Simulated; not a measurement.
# What HF and r²SCAN cost for C6H9Al

C6H9Al (SMILES C#CC(=[CH][AlH2])CC) has 16 atoms, and is taken here as neutral and with spin multiplicity 1. A run at the r²SCAN-D4/def2-SVP level (147 basis functions) finished in 1.6 s, on 4 threads of an Arm Neoverse V2. Every run below took under ten seconds.

Neighbour distances: Al–C 1.97 Å, C–C 1.20 to 1.53 Å, Al–H 1.55 Å, C–H 1.05 to 1.10 Å. Single points, run with an electronic-structure code. Each one ran with 4 threads of an Arm Neoverse V2.

| Method | Basis | Energy (hartree) | Wall time | Notes |
| --- | --- | --- | --- | --- |
| r²SCAN-D4 | def2-SVP (147 functions) | −475.95160 | 1.6 s | no search from other starts |
| HF | STO-3G (48 functions) | −468.56382 | 0.16 s |  |

No cost ratio is given, since the runs differ in settings.

The r²SCAN-D4/def2-SVP run was launched with `dft run input.yaml --threads 4 --pin off --max-ram 7830MiB --events-out events.jsonl --progress --plain --runs-dir runs`.

Each time is the wall time of a single run on a host shared with other jobs, which makes it rough. The program was a development build of December 2026, and later builds may differ in speed. Unless noted, its times include a search for a lower state from other starts. Results belong to these settings; their convergence is not shown here.
